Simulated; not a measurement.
# CHF2GaSi: results and run times by method

CHF2GaSi has 6 atoms, and is taken here with a charge of +1 and with spin multiplicity 2. A run at the r²SCAN-D4/def2-SVP level (97 basis functions) finished in 1.4 s, on 2 threads of an Intel Xeon 6975P-C (Granite Rapids). Every run below took under ten seconds.

Neighbour distances include: Ga–Si 2.85 Å, Si–F 1.75 Å, Si–C 1.88 Å, C–F 1.31 Å. Single points, computed with an electronic-structure code. Settings: unrestricted. Each run used 2 threads of an Intel Xeon 6975P-C (Granite Rapids).

| Method | Basis | Energy (hartree) | Wall time | Notes |
| --- | --- | --- | --- | --- |
| r²SCAN-D4 | def2-SVP (97 functions) | −2451.77992 | 1.4 s | no search from other starts |
| HF | STO-3G (43 functions) | −2420.39443 | 4.8 s |  |

No cost ratio is given, since the runs differ in settings. ⟨S²⟩ of the unrestricted determinant reaches 1.82, against 0.75 for a pure spin state.

The r²SCAN-D4/def2-SVP run was launched with `dft run input.yaml --threads 2 --pin off --max-ram 4350MiB --events-out events.jsonl --progress --plain --runs-dir runs`.

Each time is the wall time of a single run on a host shared with other jobs, which makes it rough. The program was a development build of December 2026, and later builds may differ in speed. Unless noted, its times include a search for a lower state from other starts. The results hold for the settings shown, and need not be converged.
